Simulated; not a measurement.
# How long does PBE0 take for C2H2Mg?

C2H2Mg (SMILES C#[C][MgH]) has 5 atoms, and is taken here as neutral and with spin multiplicity 3, which need not be its ground state. A run at the PBE0/def2-TZVPD level (127 basis functions) finished in 9.6 s, on 2 threads of an Intel Xeon at 2.7 GHz.

Neighbour distances: Mg–C 2.02 Å, C–C 1.21 Å, Mg–H 1.69 Å, C–H 1.07 Å. Single point, computed with an electronic-structure code. Settings: def2-TZVPD (127 functions); unrestricted. PBE0 took 9.6 s on 2 threads of an Intel Xeon at 2.7 GHz. Result: energy −277.05357 hartree.

Another geometry was used too. Neighbour distances: Mg–C 2.05 Å, C–C 1.21 Å, Mg–H 1.62 Å, C–H 1.06 Å. Single point, computed with an electronic-structure code. Settings: def2-SVP (56 functions); unrestricted; no search from other starts. r²SCAN-D4 took 4.5 s on 2 threads of an Intel Xeon at 2.7 GHz. Result: energy −277.02160 hartree.

The PBE0/def2-TZVPD run was launched with `dft run input.yaml --threads 2 --pin off --max-ram 4350MiB --events-out events.jsonl --progress --plain --runs-dir runs`.

Times are wall-clock times, each measured once on a shared host, where other jobs can slow it. The program was a development build of December 2026, and later builds may differ in speed. Unless noted, its times include a search for a lower state from other starts. Results belong to these settings; their convergence is not shown here.
